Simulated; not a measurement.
# How long does CCSD(T) take for C2H10Si3?

C2H10Si3 (SMILES C[SiH]1[SiH2]C[SiH2]1) has 15 atoms, and is taken here as neutral and with spin multiplicity 1. A run at the CCSD(T)/def2-SVP level (132 basis functions) needed 29 s, on 2 threads of an Arm Neoverse N1. Every run below took under a minute.

Neighbour distances: Si–Si 2.38 Å, Si–C 1.90 to 1.93 Å, Si–H 1.50 to 1.51 Å, C–H 1.11 Å. Single points, computed with an electronic-structure code. Hardware for each run: 2 threads of an Arm Neoverse N1.
- PBE0 (def2-SVPD, 192 functions; also forces): 15 s; energy −949.92066 hartree, HOMO–LUMO gap 6.55 eV, dipole 0.49 D
- MP2 (def2-TZVPP, 328 functions; 17 frozen orbitals): 24 s; energy −949.13472 hartree, correlation energy −0.72236 hartree
- CCSD(T) (def2-SVP, 132 functions; 17 frozen orbitals): 29 s; energy −948.70369 hartree, correlation energy −0.68443 hartree

No ratio to PBE0/def2-SVPD is drawn for MP2/def2-TZVPP or CCSD(T)/def2-SVP, since the runs differ in settings.

Another geometry was used too. Neighbour distances: Si–Si 2.35 Å, Si–C 1.91 to 1.93 Å, Si–H 1.47 to 1.48 Å, C–H 1.09 Å. Single point, run with an electronic-structure code. Settings: def2-SVP (132 functions); no search from other starts. r²SCAN-D4 took 5.7 s on 2 threads of an Arm Neoverse N1. Result: energy −950.24005 hartree.

The CCSD(T)/def2-SVP run was launched with `dft run input.yaml --threads 2 --pin off --max-ram 4350MiB --events-out events.jsonl --progress --plain --runs-dir runs`.

Times are wall-clock times, each measured once on a host shared with other jobs, which makes it rough. The program was a development build of December 2026, and later builds may differ in speed. Unless noted, its times include a search for a lower state from other starts. The results hold for the settings shown, and need not be converged.
